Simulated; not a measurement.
# Timings for SnBr2F2: r²SCAN and PBE0

SnBr2F2 (SMILES [F][Sn]([F])([Br])[Br]) has 5 atoms, and is taken here as neutral and with spin multiplicity 3, which need not be its ground state. A run at the PBE0/def2-TZVPD level (250 basis functions) took 98 s, on 2 threads of an Intel Xeon Platinum 8259CL (Cascade Lake). Every run below took under five minutes.

Neighbour distances: Sn–Br 2.44 Å, Sn–F 1.92 Å. Single point, run with an electronic-structure code. Settings: def2-TZVPD (250 functions); unrestricted; core potential. PBE0 took 98 s on 2 threads of an Intel Xeon Platinum 8259CL (Cascade Lake). Result: energy −5561.61809 hartree.

Another geometry was used too. Neighbour distances: Sn–Br 2.51 Å, Sn–F 2.00 Å. Single point, computed with an electronic-structure code. Settings: def2-SVP (118 functions); unrestricted; no search from other starts; core potential. r²SCAN-D4 took 8.7 s on 2 threads of an Intel Xeon Platinum 8259CL (Cascade Lake). Result: energy −5561.50599 hartree.

The PBE0/def2-TZVPD run was launched with `dft run input.yaml --threads 2 --pin off --max-ram 5220MiB --events-out events.jsonl --progress --plain --runs-dir runs`.

Each time is the wall time of a single run on a shared host, where other jobs can slow it. The program was a development build of December 2026, and later builds may differ in speed. Unless noted, its times include a search for a lower state from other starts. Results belong to these settings; their convergence is not shown here.
